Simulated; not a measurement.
# How long does HSE06 take for TiAl11P12?

The system is a supercell of composition TiAl11P12 with a charge of −1 per cell. A run at the HSE06 level (24 atoms, 1×1×1 shifted k mesh) finished in 28 s, on one NVIDIA H100 GPU and 4 threads of an AMD EPYC 7R13 (Zen 3). Every run below took under a minute.

Cell: 24 atoms, edges of 7.736, 7.736 and 11.604 Å, angles of 60°, 20.46 Å³ per atom. Single point with forces, populations and analysis of states, computed with an electronic-structure code. Settings: plane waves to 420 eV with PAW; a 1×1×1 shifted k mesh; spin-polarised; symmetry off. HSE06 took 28 s on one NVIDIA H100 GPU and 4 threads of an AMD EPYC 7R13 (Zen 3). Result: largest force 0.463 eV/Å.

At one k point in this cell, the results of HSE06 may be off.

Starting cell: 24 atoms, edges of 7.736, 7.736 and 11.604 Å, angles of 60°, 20.46 Å³ per atom. Its atoms' positions may differ from those above. Relaxation of the atoms, computed with an electronic-structure code. Further output: populations. Settings: plane waves to 420 eV with PAW; a 1×1×1 shifted k mesh; spin-polarised; symmetry off. PBEsol took 12 s on one NVIDIA H100 GPU and 4 threads of an AMD EPYC 7R13 (Zen 3). Result: gap 0.14 eV, net moment 2.00 μB.

The HSE06 run was launched with `dft run in.yaml --threads 4 --pin off --max-ram 42750MiB --runs-dir r --events-out ev --progress --plain --backend cuda --devices 0, --max-vram 37GiB`.

Times are wall-clock times, each measured once on a shared host, where other jobs can slow it. Other jobs may have used the GPU too. The times of the program are those of a development build of December 2026. With spin, its times can include a search for a lower state. Gaps lie between the cell's highest filled and lowest empty level on the k mesh. The 1×1×1 mesh is coarse, and a denser one would cost more. Results belong to these settings; their convergence is not shown here.
